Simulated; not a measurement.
# Timings for C2P: PBE, CCSD(T) and more

C2P has 3 atoms, and is taken here with a charge of −1 and with spin multiplicity 1. A run at the CCSD(T)/def2-QZVPPD level (195 basis functions) needed 63 s, on 4 threads of an Intel Xeon at 2.5 GHz (Skylake/Cascade Lake).

Neighbour distances: C–P 1.66 Å, C–C 1.28 Å. Single points, computed with an electronic-structure code. Hardware for each run: 4 threads of an Intel Xeon at 2.5 GHz (Skylake/Cascade Lake).

| Method | Basis | Energy (hartree) | Correlation energy (hartree) | Wall time | Notes |
| --- | --- | --- | --- | --- | --- |
| LDA | def2-TZVPPD | −415.50606 | – | 1.9 s |  |
| PBE-D4 | def2-TZVPPD | −417.22024 | – | 1.4 s |  |
| r²SCAN-D4 | def2-TZVPPD | −417.39454 | – | 4.3 s |  |
| B3LYP-D4 | def2-TZVPPD | −417.49795 | – | 2.0 s |  |
| PBE0-D4 | def2-SVPD (64 functions) | −417.03840 | – | 1.1 s |  |
| ωB97M-V | def2-TZVPPD | −417.42876 | – | 3.3 s |  |
| B2PLYP | def2-TZVPPD | −417.28508 | – | 1.9 s | 7 frozen orbitals |
| CCSD(T) | def2-TZVPPD | −416.84353 | −0.47571 | 13 s | 7 frozen orbitals |
| CCSD(T) | def2-QZVPPD (195 functions) | −416.88137 | −0.50034 | 63 s | 7 frozen orbitals |

With matching settings and hardware, ωB97M-V/def2-TZVPPD took about 2.4 times as long as PBE-D4/def2-TZVPPD, B2PLYP/def2-TZVPPD about 1.4 times and CCSD(T)/def2-TZVPPD about 9.2 times. No ratio to PBE-D4/def2-TZVPPD is drawn for PBE0-D4/def2-SVPD or CCSD(T)/def2-QZVPPD, since the runs differ in settings.

The CCSD(T)/def2-QZVPPD run was launched with `dft run input.yaml --threads 4 --pin off --max-ram 10240MiB --backend cpu --events-out ev --progress --plain --runs-dir out`.

Times are wall-clock times, each measured once on a host shared with other jobs, which makes it rough. The program was a development build of December 2026, and later builds may differ in speed. Unless noted, its times include a search for a lower state from other starts. The results hold for the settings shown, and need not be converged.
